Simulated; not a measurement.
The cost of calculations on C15H11N3

C15H11N3 (SMILES c1ccc(-c2ccc(-c3cccnc3)nc2)nc1) has 29 atoms, and is taken here as neutral and with spin multiplicity 3, which need not be its ground state. A run at the PBE0-D4/def2-TZVP level (624 basis functions) took 18 s, on one NVIDIA H100 GPU and 2 threads of an AMD EPYC 7R13 (Zen 3). Every run below took under a minute.

Neighbour distances: C–N 1.33 to 1.35 Å, C–C 1.40 to 1.48 Å, C–H 1.10 to 1.11 Å. Single points, computed with an electronic-structure code. Settings: def2-TZVP (624 functions); unrestricted; no search from other starts; density fitting. Each run used one NVIDIA H100 GPU and 2 threads of an AMD EPYC 7R13 (Zen 3).

Method   Energy (hartree)  Wall time  Notes
PBE-D4   −741.75679        12 s       started from an earlier run
PBE0-D4  −741.78386        18 s

No ratio is drawn from the two times, since the runs differ in settings.

The PBE0-D4 run was launched with:
    dft run in.yaml --threads 2 --pin off --events-out ev --progress --plain --max-ram 32768MiB --backend cuda --devices 0, --max-vram 18GiB

Times are wall-clock times, each measured once on a host shared with other jobs, which makes it rough. Other jobs may have used the GPU too. The program was a development build of December 2026, and later builds may differ in speed. Results belong to these settings; their convergence is not shown here.
